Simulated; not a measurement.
How long does RPA@PBE take for Rb8?

Rb8 has 8 atoms, and is taken here with a charge of −1 and with spin multiplicity 2. A run at the RPA@PBE/def2-TZVPD level (264 basis functions) needed 54 s, on 4 threads of an Arm Neoverse V1, building on an earlier run. Every run below took under five minutes.

Neighbour distances: Rb–Rb 4.71 to 5.01 Å. Single points, computed with an electronic-structure code. Settings: def2-TZVPD (264 functions); unrestricted; no search from other starts; core potential; started from an earlier run. Each one ran with 4 threads of an Arm Neoverse V1.

Method   Energy (hartree)  Correlation energy (hartree)  Wall time  Notes
PBE      −192.82981        –                             32 s       also forces
revPBE   −193.03179        –                             38 s
r²SCAN   −192.92064        –                             2.7 min
B3LYP    −192.91580        –                             92 s
PBE0     −192.81400        –                             2.0 min
MP2      −191.05838        −0.60785                      76 s       no frozen orbitals
RPA@PBE  −191.53297        −1.12934                      54 s       no frozen orbitals

No ratio to PBE is drawn for the higher levels, since the runs differ in settings. The highest filled level lies above zero in at least one run, where the extra charge is then held only by the finite basis. ⟨S²⟩ of the unrestricted determinant reaches 3.60, against 0.75 for a pure spin state.

The RPA@PBE run was launched with:
    dft run in.yaml --threads 4 --pin off --events-out ev --progress --plain --max-ram 4787MiB

Times are wall-clock times, each measured once on a shared host, where other jobs can slow it. The program was a development build of December 2026, and later builds may differ in speed. The results hold for the settings shown, and need not be converged.
